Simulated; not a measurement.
# AlSnH5 at 6 levels of theory: results, times and hardware

AlSnH5 (SMILES [AlH2][SnH3]) has 7 atoms, and is taken here as neutral and with spin multiplicity 1. A run at the CCSD(T)/def2-TZVPP level (162 basis functions) needed 29 s, on 2 threads of an Arm Neoverse V2.

Neighbour distances: Al–Sn 2.66 Å, Sn–H 1.71 Å, Al–H 1.59 Å. Single points, computed with an electronic-structure code. Settings: def2-TZVPP (162 functions); core potential. Each run used 2 threads of an Arm Neoverse V2.
- PBE-D4: 1.5 s; energy −459.54966 hartree
- r²SCAN-D4: 3.2 s; energy −459.75092 hartree
- B3LYP-D4: 2.4 s; energy −459.81495 hartree
- PBE0-D4: 2.2 s; energy −459.59007 hartree, HOMO–LUMO gap 5.18 eV
- ωB97M-V: 8.0 s; energy −459.61525 hartree
- CCSD(T) (9 frozen orbitals): 29 s; energy −458.61805 hartree, correlation energy −0.46475 hartree

With matching settings and hardware, r²SCAN-D4 took about 2.1 times as long as PBE-D4, ωB97M-V about 5.3 times and CCSD(T) about 19 times.

The CCSD(T) run was launched with `dft run in.yaml --threads 2 --pin off --events-out ev --progress --plain --max-ram 4352MiB`.

Each time is the wall time of a single run on a shared host, where other jobs can slow it. The times of the program are those of a development build of December 2026. Unless noted, its times include a search for a lower state from other starts. Results belong to these settings; their convergence is not shown here.
